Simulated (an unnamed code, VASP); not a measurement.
# The cost of calculations on InI2Br

The system is a crystal of composition InI2Br. A relaxation of cell and atoms at the r²SCAN+rVV10 level (8 atoms, 4×4×4 k mesh) finished in 3.9 min in the unnamed code, on 4 threads of an Arm Neoverse V1.

Starting cell: 8 atoms, space group Cc, edges of 7.054, 7.054 and 7.561 Å, angles of 117.4°, 117.4° and 59.4°, 34.33 Å³ per atom. Relaxation of cell and atoms, run with the unnamed code. Further output: fields on a grid. Settings: plane waves to 500 eV with PAW; a 4×4×4 k mesh; no spin polarisation. r²SCAN+rVV10 took 3.9 min on 4 threads of an Arm Neoverse V1. Result: relaxed volume 34.58 Å³/atom, gap 0.70 eV.

The cell is the same as at the start above. Single point with forces and stress, run with VASP 6.6.1. Settings: plane waves to 500 eV with PAW (Br, I, In_d); a 4×4×4 k mesh; no spin polarisation; PBEsol. Result: gap 0.40 eV, pressure 0.0 GPa, largest force 0.008 eV/Å.

The r²SCAN+rVV10 run was launched with `dft run input.yaml --threads 4 --pin off --max-ram 4608MiB --backend cpu --events-out ev --progress --plain --runs-dir out`.

Times are wall-clock times, each measured once on a shared host, where other jobs can slow it. The times of the unnamed code are those of a development build of December 2026. Gaps are read on the k mesh, which can miss the band edges. The results hold for the settings shown, and need not be converged.
